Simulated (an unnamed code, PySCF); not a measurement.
# The cost of calculations on C5H13N

C5H13N (SMILES CCCCNC) has 19 atoms, and is taken here as neutral and with spin multiplicity 1. A run at the CCSD(T)/def2-TZVPP level (368 basis functions) needed 8.0 s in the unnamed code, on one NVIDIA H100 GPU and 2 threads of an AMD EPYC 7R13 (Zen 3).

Neighbour distances: C–N 1.44 to 1.45 Å, C–C 1.52 Å, N–H 1.01 Å, C–H 1.09 to 1.11 Å. Single points, run with the unnamed code. Hardware for each run: one NVIDIA H100 GPU and 2 threads of an AMD EPYC 7R13 (Zen 3).

| Method | Basis | Energy (hartree) | Correlation energy (hartree) | HOMO–LUMO gap (eV) | Dipole (D) | Wall time | Notes |
| --- | --- | --- | --- | --- | --- | --- | --- |
| PBE-D4 | def2-TZVPP (368 functions) | −252.85574 | – | 5.25 | 0.84 | 2.0 s | also forces |
| r²SCAN-D4 | def2-TZVPP (368 functions) | −253.04175 | – | 6.22 | 0.86 | 2.2 s | also forces |
| PBE0-D4 | def2-TZVPP (368 functions) | −252.89887 | – | 7.48 | – | 1.6 s |  |
| ωB97M-V | def2-TZVPP (368 functions) | −253.05376 | – | 11.29 | 0.92 | 3.5 s | also forces |
| ωB97X-V | def2-TZVPP (368 functions) | −253.12890 | – | 11.78 | – | 2.5 s |  |
| B2PLYP | def2-TZVPP (368 functions) | −252.95819 | – | – | – | 2.5 s | 6 frozen orbitals |
| MP2 | def2-QZVPP (732 functions) | −252.62484 | −1.16913 | – | – | 4.1 s | 6 frozen orbitals |
| CCSD(T) | def2-TZVPP (368 functions) | −252.65317 | −1.20960 | – | – | 8.0 s | 6 frozen orbitals |

No ratio to PBE-D4/def2-TZVPP is drawn for the higher levels, because of different settings or a GPU on a shared host.

Another geometry was used too. Neighbour distances: C–N 1.45 Å, C–C 1.52 to 1.53 Å, N–H 1.02 Å, C–H 1.09 to 1.11 Å. Single points, run with PySCF 2.14.0. Settings: 6-31G* (110 functions). Each one ran with 1 thread of an Intel Xeon at 2.7 GHz.

| Method | Energy (hartree) | Correlation energy (hartree) | HOMO–LUMO gap (eV) | Dipole (D) | Notes |
| --- | --- | --- | --- | --- | --- |
| PBE | −252.73219 | – | 6.20 | 0.93 |  |
| r²SCAN | −252.92419 | – | 7.04 | 0.95 |  |
| B3LYP | −253.09979 | – | 8.09 | 0.96 |  |
| B2PLYP | −252.76388 | – | – | – | 6 frozen orbitals |
| CCSD(T) | −252.25451 | −0.91300 | – | – | 6 frozen orbitals |

The CCSD(T)/def2-TZVPP run was launched with `dft run in.yaml --threads 2 --pin off --events-out ev --progress --plain --max-ram 20480MiB --backend cuda --devices 0, --max-vram 18GiB`.

Each time is the wall time of a single run on a shared host, where other jobs can slow it. Other jobs may have used the GPU too. The times of the unnamed code are those of a development build of December 2026. Unless noted, its times include a search for a lower state from other starts. The results hold for the settings shown, and need not be converged.
